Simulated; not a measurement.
# How long does CCSD(T) take for CH8GeSn?

CH8GeSn (SMILES [CH3][SnH2][GeH3]) has 11 atoms, and is taken here as neutral and with spin multiplicity 1. A run at the CCSD(T)/def2-TZVPP level (241 basis functions) needed 66 s, on 4 threads of an AMD EPYC 9R45 (Zen 5).

Neighbour distances include: Sn–Ge 2.60 Å, Sn–C 2.14 Å, Sn–H 1.71 Å, Ge–H 1.54 Å. Single points, run with an electronic-structure code. Settings: core potential. Each one ran with 4 threads of an AMD EPYC 9R45 (Zen 5).

| Method | Basis | Energy (hartree) | Correlation energy (hartree) | HOMO–LUMO gap (eV) | Dipole (D) | Wall time | Notes |
| --- | --- | --- | --- | --- | --- | --- | --- |
| BLYP-D4 | def2-TZVPP (241 functions) | −2334.19913 | – | 5.74 | – | 1.0 s |  |
| revPBE-D4 | def2-TZVPP (241 functions) | −2334.11571 | – | 5.91 | – | 0.90 s |  |
| B97M-V | def2-TZVPP (241 functions) | −2333.84377 | – | 6.35 | – | 3.4 s |  |
| r²SCAN-D4 | def2-TZVPP (241 functions) | −2334.26948 | – | 6.49 | 0.84 | 1.8 s | also forces |
| HSE06-D4 | def2-TZVPP (241 functions) | −2333.91425 | – | 6.96 | – | 1.5 s |  |
| PBE0-D4 | def2-TZVPP (241 functions) | −2333.91948 | – | 7.70 | – | 1.4 s |  |
| r²SCANh-D4 | def2-TZVPP (241 functions) | −2334.24981 | – | 7.15 | – | 1.9 s |  |
| PBE-QIDH | def2-TZVPP (241 functions) | −2333.38634 | – | – | – | 2.1 s | 14 frozen orbitals |
| MP2 | def2-QZVPP (468 functions) | −2332.56838 | −1.27607 | – | – | 9.0 s | 14 frozen orbitals |
| RPA@PBE | def2-TZVPP (241 functions) | −2332.45116 | −1.26368 | – | – | 2.2 s | 14 frozen orbitals |
| CCSD(T) | def2-TZVPP (241 functions) | −2332.09349 | −0.84731 | – | – | 66 s | 14 frozen orbitals |

With matching settings and hardware, PBE-QIDH/def2-TZVPP took about 2.1 times as long as BLYP-D4/def2-TZVPP, RPA@PBE/def2-TZVPP about 2.2 times and CCSD(T)/def2-TZVPP about 66 times. No ratio to BLYP-D4/def2-TZVPP is drawn for r²SCAN-D4/def2-TZVPP or MP2/def2-QZVPP, since the runs differ in settings.

The CCSD(T)/def2-TZVPP run was launched with `dft run in.yaml --threads 4 --pin off --events-out ev --progress --plain --max-ram 10444MiB`.

Times are wall-clock times, each measured once on a shared host, where other jobs can slow it. The times of the program are those of a development build of December 2026. Unless noted, its times include a search for a lower state from other starts. Results belong to these settings; their convergence is not shown here.
